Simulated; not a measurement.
The cost of calculations on CFGe

CFGe has 3 atoms, and is taken here with a charge of +1 and with spin multiplicity 5, which need not be its ground state. A run at the CCSDT(Q)/cc-pVTZ level (103 basis functions) finished in 68 s, on one NVIDIA H100 GPU and 2 threads of an AMD EPYC 7R13 (Zen 3). Every run below took under five minutes.

Neighbour distances: Ge–F 1.75 Å, Ge–C 1.97 Å. Single points, run with an electronic-structure code. Settings: unrestricted.

Method    Basis                    Energy (hartree)  Correlation energy (hartree)  Wall time  Hardware                                            Notes
PBE       cc-pVTZ (103 functions)  −2214.00081       –                             9.5 s      1 × NVIDIA H100 + 2 threads, AMD EPYC 7R13 (Zen 3)
revPBE    cc-pVTZ (103 functions)  −2214.26192       –                             9.0 s      1 × NVIDIA H100 + 2 threads, AMD EPYC 7R13 (Zen 3)
r²SCAN    cc-pVTZ (103 functions)  −2214.39433       –                             6.5 s      1 × NVIDIA H100 + 2 threads, AMD EPYC 7R13 (Zen 3)
HF        cc-pVTZ (103 functions)  −2212.28504       –                             3.1 s      1 thread, AMD EPYC 7R13 (Zen 3)
B3LYP     cc-pVTZ (103 functions)  −2214.49325       –                             8.0 s      1 × NVIDIA H100 + 2 threads, AMD EPYC 7R13 (Zen 3)
PBE0      cc-pVTZ (103 functions)  −2214.05006       –                             8.0 s      1 × NVIDIA H100 + 2 threads, AMD EPYC 7R13 (Zen 3)
ωB97M-V   cc-pVTZ (103 functions)  −2214.30040       –                             9.5 s      1 × NVIDIA H100 + 2 threads, AMD EPYC 7R13 (Zen 3)
B2PLYP    cc-pVTZ (103 functions)  −2213.95979       –                             8.5 s      1 × NVIDIA H100 + 2 threads, AMD EPYC 7R13 (Zen 3)  16 frozen orbitals
MP2       cc-pVDZ (55 functions)   −2212.47447       −0.30921                      2.7 s      1 thread, AMD EPYC 9R14 (Zen 4)                     11 frozen orbitals
RPA@PBE   cc-pVTZ (103 functions)  −2212.89069       −0.67049                      11 s       1 × NVIDIA H100 + 2 threads, AMD EPYC 7R13 (Zen 3)  16 frozen orbitals
CCSD(T)   cc-pVTZ (103 functions)  −2212.70122       −0.41615                      20 s       1 × NVIDIA H100 + 2 threads, AMD EPYC 7R13 (Zen 3)  16 frozen orbitals
CCSDT     STO-3G (28 functions)    −2186.88703       −0.10034                      64 s       1 thread, AMD EPYC 9R14 (Zen 4)                     no frozen orbitals; also forces
CCSDT(Q)  cc-pVTZ (103 functions)  −2212.70392       −0.41884                      68 s       1 × NVIDIA H100 + 2 threads, AMD EPYC 7R13 (Zen 3)  16 frozen orbitals

No ratio to PBE/cc-pVTZ is drawn for the higher levels, because of different hardware or settings or searches for a lower state. CCSDT(Q)/cc-pVTZ lies 2.70 millihartree below CCSD(T)/cc-pVTZ.

The CCSDT(Q)/cc-pVTZ run was launched with:
    dft run in.yaml --threads 2 --pin off --events-out ev --progress --plain --max-ram 24576MiB --backend cuda --devices 0, --max-vram 18GiB

Each time is the wall time of a single run on a host shared with other jobs, which makes it rough. Other jobs may have used the GPU too. The times of the program are those of a development build of December 2026. Unless noted, its times include a search for a lower state from other starts. The results hold for the settings shown, and need not be converged.
